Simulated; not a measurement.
# The cost of calculations on SiNH5O2

SiNH5O2 has 9 atoms, and is taken here with a charge of +1 and with spin multiplicity 2. A run at the CCSD(T)/def2-TZVPP level (205 basis functions) needed 3.7 s, on one NVIDIA H100 GPU and 2 threads of an AMD EPYC 7R13 (Zen 3). Every run below took under a minute.

Neighbour distances include: Si–O 1.64 Å, Si–N 1.71 Å, Si–H 1.47 Å, O–H 0.96 Å. Single points, computed with an electronic-structure code. Settings: unrestricted.

| Method | Basis | Energy (hartree) | Correlation energy (hartree) | Wall time | Hardware | Notes |
| --- | --- | --- | --- | --- | --- | --- |
| PBE-D4 | def2-TZVPP (205 functions) | −497.20429 | – | 13 s | 2 threads, AMD EPYC 7R13 (Zen 3) |  |
| r²SCAN-D4 | def2-TZVPP (205 functions) | −497.45070 | – | 25 s | 2 threads, AMD EPYC 7R13 (Zen 3) |  |
| B3LYP-D4 | def2-TZVPP (205 functions) | −497.60413 | – | 13 s | 2 threads, AMD EPYC 7R13 (Zen 3) |  |
| PBE0-D4 | def2-TZVPP (205 functions) | −497.22910 | – | 8.0 s | 2 threads, AMD EPYC 7R13 (Zen 3) |  |
| ωB97M-V | def2-TZVPP (205 functions) | −497.48078 | – | 18 s | 2 threads, AMD EPYC 7R13 (Zen 3) |  |
| B2PLYP | def2-TZVPP (205 functions) | −497.31314 | – | 12 s | 2 threads, AMD EPYC 7R13 (Zen 3) | 8 frozen orbitals |
| MP2 | def2-QZVPP (391 functions) | −496.78995 | −0.82723 | 4.6 s | 1 × NVIDIA H100 + 2 threads, AMD EPYC 7R13 (Zen 3) | 8 frozen orbitals |
| CCSD(T) | def2-TZVPP (205 functions) | −496.76544 | −0.82245 | 3.7 s | 1 × NVIDIA H100 + 2 threads, AMD EPYC 7R13 (Zen 3) | 8 frozen orbitals |

No ratio to PBE-D4/def2-TZVPP is drawn for the higher levels, because of different hardware or settings or searches for a lower state.

The CCSD(T)/def2-TZVPP run was launched with `dft run in.yaml --threads 2 --pin off --events-out ev --progress --plain --max-ram 22528MiB --backend cuda --devices 0, --max-vram 18GiB`.

Each time is the wall time of a single run on a host shared with other jobs, which makes it rough. Other jobs may have used the GPU too. The program was a development build of December 2026, and later builds may differ in speed. Unless noted, its times include a search for a lower state from other starts. The results hold for the settings shown, and need not be converged.
